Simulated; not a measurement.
C5H9AlO at 4 levels of theory: results, times and hardware

C5H9AlO has 16 atoms, and is taken here as neutral and with spin multiplicity 1. A run at the CCSD(T)/def2-SVP level (147 basis functions) needed 81 s, on 2 threads of an Intel Xeon at 2.5 GHz (Skylake/Cascade Lake). Every run below took under five minutes.

Neighbour distances include: Al–O 1.72 Å, Al–C 1.94 Å, C–O 1.34 Å, C–C 1.34 to 1.35 Å. Single points, run with an electronic-structure code. Each run used 2 threads of an Intel Xeon at 2.5 GHz (Skylake/Cascade Lake).

Method   Basis                       Energy (hartree)  Correlation energy (hartree)  HOMO–LUMO gap (eV)  Dipole (D)  Wall time  Notes
PBE0     def2-SVPD (219 functions)   −512.91341        –                             5.34                1.14        23 s       also forces
MP2      def2-TZVPP (354 functions)  −512.62321        −1.13069                      –                   –           50 s       11 frozen orbitals
CCSD(T)  def2-SVP (147 functions)    −512.11683        −1.01725                      –                   –           81 s       11 frozen orbitals

No ratio to PBE0/def2-SVPD is drawn for MP2/def2-TZVPP or CCSD(T)/def2-SVP, since the runs differ in settings.

Another geometry was used too. Neighbour distances include: Al–O 1.66 Å, Al–C 1.99 Å, C–O 1.34 Å, C–C 1.32 to 1.33 Å. Single point, run with an electronic-structure code. Settings: def2-SVP (147 functions); no search from other starts. r²SCAN-D4 took 7.8 s on 2 threads of an Intel Xeon at 2.5 GHz (Skylake/Cascade Lake). Result: energy −513.14189 hartree, HOMO–LUMO gap 4.03 eV.

The CCSD(T)/def2-SVP run was launched with:
    dft run input.yaml --threads 2 --pin off --max-ram 5220MiB --events-out events.jsonl --progress --plain --runs-dir runs

Times are wall-clock times, each measured once on a shared host, where other jobs can slow it. The program was a development build of December 2026, and later builds may differ in speed. Unless noted, its times include a search for a lower state from other starts. Results belong to these settings; their convergence is not shown here.
